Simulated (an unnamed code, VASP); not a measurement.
# Au4B8: results and run times by method

The system is a slab of composition Au4B8. A run at the r²SCAN level (12 atoms, 6×7×1 shifted k mesh) needed 18 min in VASP, with 1 MPI rank on an AMD EPYC 7R13 (Zen 3).

Cell: 12 atoms, edges of 3.318, 3.247 and 25.338 Å, angles of 90°, 90° and 122.9°. Single point with forces and stress, computed with VASP 6.6.1. Settings: plane waves to 460 eV with PAW (Au, B); a 6×7×1 shifted k mesh; no spin polarisation. r²SCAN took 18 min with 1 MPI rank on an AMD EPYC 7R13 (Zen 3). Result: no gap, largest force 1.066 eV/Å.

The forces show that the atoms are well away from equilibrium. The time of r²SCAN includes a first step with PBE, which took 5.2 min.

Another structure of this composition, at the start: 12 atoms, edges of 2.994, 4.106 and 24.506 Å, angles of 90°. Relaxation of the atoms, computed with the unnamed code. Further output: fields on a grid. Settings: plane waves to 420 eV with PAW; a 12×9×1 k mesh; no spin polarisation; PBEsol. Result: no gap.

Each step of the r²SCAN run was launched with `mpirun -np 1 vasp_std > vasp.out`.

Each time is the wall time of a single run on a host shared with other jobs, which makes it rough. The results hold for the settings shown, and need not be converged.
